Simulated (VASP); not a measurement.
What LDA and r²SCAN cost for PdCu3N

The system is a crystal of composition PdCu3N. A run at the r²SCAN level (5 atoms, 5×5×5 k mesh) took 66 s in VASP, with 1 MPI rank on an Intel Xeon Platinum 8375C (Ice Lake). Every run below took under five minutes.

Cell: 5 atoms, space group Pm-3m, edges of 3.879 Å, angles of 90°, 11.67 Å³ per atom. Single points, run with VASP 6.6.1. Settings: no spin polarisation.

Method  Basis                    k mesh  Gap (eV)  Pressure (GPa)  Wall time  Hardware                                          Notes
LDA     PAW (Cu, N, Pd), 600 eV  6×6×6   none      −12.9           24 s       1 MPI rank, AMD EPYC 9R14 (Zen 4)                 also fields on a grid
PBEsol  PAW (Cu, N, Pd), 600 eV  6×6×6   none      −7.0            43 s       1 MPI rank, AMD EPYC 7R13 (Zen 3)                 also fields on a grid
r²SCAN  PAW (Cu, N, Pd), 520 eV  5×5×5   0.34      −4.0            66 s       1 MPI rank, Intel Xeon Platinum 8375C (Ice Lake)

No ratio to LDA is drawn for r²SCAN, since the runs differ in hardware and settings. The time of r²SCAN includes a first step with PBE, which took 16 s. A busy host probably lengthened the run of PBEsol.

Each step of the r²SCAN run was launched with:
    mpirun -np 1 vasp_std > vasp.out

Times are wall-clock times, each measured once on a host shared with other jobs, which makes it rough. Gaps are read on the k mesh, which can miss the band edges. The results hold for the settings shown, and need not be converged.
